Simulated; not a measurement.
# C2H3Si at 11 levels of theory: results, times and hardware

C2H3Si has 6 atoms, and is taken here as neutral and with spin multiplicity 2. A run at the CCSD(T)/def2-SVP level (61 basis functions) needed 3.6 s, on 1 thread of an Arm Neoverse V2. Every run below took under a minute.

Neighbour distances: Si–C 1.84 to 1.89 Å, C–C 1.30 Å, Si–H 1.49 Å, C–H 1.09 Å. Single points, computed with an electronic-structure code. Settings: def2-SVP (61 functions); unrestricted. Each one ran with 1 thread of an Arm Neoverse V2.

| Method | Energy (hartree) | Correlation energy (hartree) | Wall time | Notes |
| --- | --- | --- | --- | --- |
| PBE | −366.95552 | – | 1.6 s |  |
| SVWN5 | −365.31585 | – | 0.91 s |  |
| r²SCAN | −367.13601 | – | 4.2 s |  |
| HF | −366.12412 | – | 1.2 s |  |
| B3LYP | −367.22972 | – | 2.4 s |  |
| PBE0-D4 | −366.99266 | – | 2.2 s |  |
| ωB97M-V | −367.14762 | – | 11 s |  |
| B2PLYP | −366.99184 | – | 2.4 s | 7 frozen orbitals |
| MP2 | −366.45452 | −0.33040 | 0.81 s | 7 frozen orbitals |
| RPA@PBE | −366.67809 | −0.58173 | 2.4 s | 7 frozen orbitals |
| CCSD(T) | −366.50690 | −0.38278 | 3.6 s | 7 frozen orbitals |

No ratio to PBE is drawn for the higher levels, because of different settings or searches for a lower state. MP2 gives 86 % of the correlation energy of CCSD(T).

The CCSD(T) run was launched with `dft run input.yaml --threads 1 --pin off --max-ram 3480MiB --events-out events.jsonl --progress --plain --runs-dir runs`.

Each time is the wall time of a single run on a host shared with other jobs, which makes it rough. The program was a development build of December 2026, and later builds may differ in speed. Unless noted, its times include a search for a lower state from other starts. The results hold for the settings shown, and need not be converged.
